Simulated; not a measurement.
# How long does CCSD(T) take for C4H5FS?

C4H5FS (SMILES FC1C=CSC1) has 11 atoms, and is taken here as neutral and with spin multiplicity 1. A run at the CCSD(T)/def2-SVP level (113 basis functions) needed 20 s, on 2 threads of an Intel Xeon at 2.7 GHz. Every run below took under a minute.

Neighbour distances: C–S 1.76 to 1.85 Å, C–F 1.40 Å, C–C 1.34 to 1.53 Å, C–H 1.09 to 1.10 Å. Single points, run with an electronic-structure code. Hardware for each run: 2 threads of an Intel Xeon at 2.7 GHz.

| Method | Basis | Energy (hartree) | Correlation energy (hartree) | Wall time | Notes |
| --- | --- | --- | --- | --- | --- |
| MP2 | def2-TZVPP (267 functions) | −652.50767 | −1.06987 | 16 s | 10 frozen orbitals |
| CCSD(T) | def2-SVP (113 functions) | −651.92483 | −0.92602 | 20 s | 10 frozen orbitals |

No ratio is drawn from the two times, since the runs differ in settings.

Another geometry was used too. Neighbour distances: C–S 1.74 to 1.83 Å, C–F 1.39 Å, C–C 1.33 to 1.53 Å, C–H 1.07 to 1.10 Å. Single point, run with an electronic-structure code. Settings: def2-SVP (113 functions); no search from other starts. r²SCAN-D4 took 3.0 s on 2 threads of an Intel Xeon at 2.7 GHz. Result: energy −652.96293 hartree.

The CCSD(T)/def2-SVP run was launched with `dft run input.yaml --threads 2 --pin off --max-ram 4350MiB --events-out events.jsonl --progress --plain --runs-dir runs`.

Each time is the wall time of a single run on a host shared with other jobs, which makes it rough. The times of the program are those of a development build of December 2026. Unless noted, its times include a search for a lower state from other starts. Results belong to these settings; their convergence is not shown here.
